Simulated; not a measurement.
# Si4H10ClF: results and run times by method

Si4H10ClF has 16 atoms, and is taken here as neutral and with spin multiplicity 1. A run at the CCSD(T)/def2-TZVPP level (381 basis functions) needed 8.5 s, on one NVIDIA H100 GPU and 4 threads of an AMD EPYC 7R13 (Zen 3).

Neighbour distances: Si–Cl 2.07 Å, Si–Si 2.34 to 2.62 Å, Si–F 1.95 Å, Si–H 1.48 to 1.50 Å. No bond of normal length joins Si4H9ClF and H, which come within 1.19 Å. The geometry comes from a search for a transition state. Single points, computed with an electronic-structure code.

| Method | Basis | Energy (hartree) | Correlation energy (hartree) | HOMO–LUMO gap (eV) | Wall time | Hardware | Notes |
| --- | --- | --- | --- | --- | --- | --- | --- |
| LDA | def2-TZVPP (381 functions) | −1717.27459 | – | – | 2.3 s | 1 × NVIDIA H100 + 4 threads, AMD EPYC 7R13 (Zen 3) |  |
| PBE-D4 | def2-TZVPP (381 functions) | −1723.23292 | – | – | 2.2 s | 1 × NVIDIA H100 + 4 threads, AMD EPYC 7R13 (Zen 3) |  |
| B97M-V | def2-TZVPP (381 functions) | −1723.65907 | – | – | 2.7 s | 1 × NVIDIA H100 + 4 threads, AMD EPYC 7R13 (Zen 3) |  |
| r²SCAN-D4 | def2-TZVPP (381 functions) | −1723.93626 | – | – | 2.1 s | 1 × NVIDIA H100 + 4 threads, AMD EPYC 7R13 (Zen 3) |  |
| HF | STO-3G (60 functions) | −1700.74952 | – | – | 0.30 s | 4 threads, AMD EPYC 7R13 (Zen 3) |  |
| B3LYP-D4 | def2-TZVPP (381 functions) | −1724.24149 | – | – | 2.2 s | 1 × NVIDIA H100 + 4 threads, AMD EPYC 7R13 (Zen 3) |  |
| PBE0-D4 | def2-TZVPP (381 functions) | −1723.38341 | – | 6.07 | 2.3 s | 1 × NVIDIA H100 + 4 threads, AMD EPYC 7R13 (Zen 3) |  |
| ωB97M-V | def2-TZVPP (381 functions) | −1723.94144 | – | – | 3.0 s | 1 × NVIDIA H100 + 4 threads, AMD EPYC 7R13 (Zen 3) |  |
| PBE-QIDH | def2-TZVPP (381 functions) | −1722.92827 | – | – | 2.9 s | 1 × NVIDIA H100 + 4 threads, AMD EPYC 7R13 (Zen 3) | 26 frozen orbitals |
| MP2 | def2-QZVPP (707 functions) | −1721.67582 | −1.08198 | – | 5.5 s | 1 × NVIDIA H100 + 4 threads, AMD EPYC 7R13 (Zen 3) | 26 frozen orbitals |
| RPA@PBE | def2-TZVPP (381 functions) | −1722.21194 | −1.77482 | – | 3.7 s | 1 × NVIDIA H100 + 4 threads, AMD EPYC 7R13 (Zen 3) | 26 frozen orbitals |
| CCSD(T) | def2-TZVPP (381 functions) | −1721.67024 | −1.12957 | – | 8.5 s | 1 × NVIDIA H100 + 4 threads, AMD EPYC 7R13 (Zen 3) | 26 frozen orbitals |

No ratio to PBE-D4/def2-TZVPP is drawn for the higher levels, because of different settings or a GPU on a shared host.

The CCSD(T)/def2-TZVPP run was launched with `dft run in.yaml --threads 4 --pin off --events-out ev --progress --plain --max-ram 46080MiB --backend cuda --devices 0, --max-vram 37GiB`.

Times are wall-clock times, each measured once on a host shared with other jobs, which makes it rough. Other jobs may have used the GPU too. The times of the program are those of a development build of December 2026. Unless noted, its times include a search for a lower state from other starts. Results belong to these settings; their convergence is not shown here.
